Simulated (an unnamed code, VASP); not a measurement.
# Timings for LuAs2N3: r²SCAN

The system is a crystal of composition LuAs2N3. A relaxation of cell and atoms at the r²SCAN+rVV10 level (6 atoms, 8×8×8 k mesh) took 3.8 h in VASP, with 1 MPI rank on an Intel Xeon (Emerald Rapids).

Starting cell: 6 atoms, space group Immm, edges of 5.643 Å, angles of 146.4°, 131.6° and 60.2°, 12.28 Å³ per atom. Relaxation of cell and atoms, computed with VASP 6.6.1. Settings: plane waves to 660 eV with PAW (As, Lu, N); an 8×8×8 k mesh; no spin polarisation. r²SCAN+rVV10 took 3.8 h with 1 MPI rank on an Intel Xeon (Emerald Rapids). Result: relaxed volume 12.45 Å³/atom, gap 0.22 eV.

The time of r²SCAN+rVV10 includes a first relaxation with PBE, which took 41 min.

Starting cell: 6 atoms, space group Immm, edges of 6.047 Å, angles of 146.7°, 132.1° and 59.5°, 14.87 Å³ per atom. Relaxation of cell and atoms, computed with the unnamed code. Settings: plane waves to 420 eV with PAW; an 8×8×8 k mesh; no spin polarisation; PBEsol. Result: relaxed volume 12.28 Å³/atom, gap 0.15 eV.

Each step of the r²SCAN+rVV10 run was launched with `mpirun -np 1 vasp_std > vasp.out`.

Times are wall-clock times, each measured once on a shared host, where other jobs can slow it. The unnamed code was a development build of December 2026. Gaps are read on the k mesh, which can miss the band edges. Results belong to these settings; their convergence is not shown here.
